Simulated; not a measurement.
# The cost of calculations on MnRuN2

The system is a crystal of composition MnRuN2. A run at the r²SCAN level (8 atoms, 10×10×10 k mesh) needed 7.1 min, on 1 thread of an Intel Xeon at 2.7 GHz. Every run below took under ten minutes.

Cell: 8 atoms, space group I-42d, edges of 5.356 Å, angles of 131.2°, 131.2° and 71.4°, 10.63 Å³ per atom. Single points with forces, stress and populations, run with an electronic-structure code. Settings: a 10×10×10 k mesh; spin-polarised. Hardware for each run: 1 thread of an Intel Xeon at 2.7 GHz.
- PBE (plane waves to 420 eV with PAW; also bands on a path, DOS and Bader charges): 8.2 min; no gap, pressure 0.0 GPa, largest force 0.001 eV/Å, net moment 0.92 μB
- r²SCAN (plane waves to 500 eV with PAW): 7.1 min; no gap, pressure 2.8 GPa, largest force 0.854 eV/Å, net moment 3.34 μB

No ratio is drawn from the two times, since the runs differ in settings.

The r²SCAN run was launched with `dft run input.yaml --threads 1 --pin off --max-ram 2560MiB --backend cpu --events-out ev --progress --plain --runs-dir out`.

Each time is the wall time of a single run on a host shared with other jobs, which makes it rough. The times of the program are those of a development build of December 2026. With spin, its times can include a search for a lower state. Some runs may not have reached the lowest state. The results hold for the settings shown, and need not be converged.
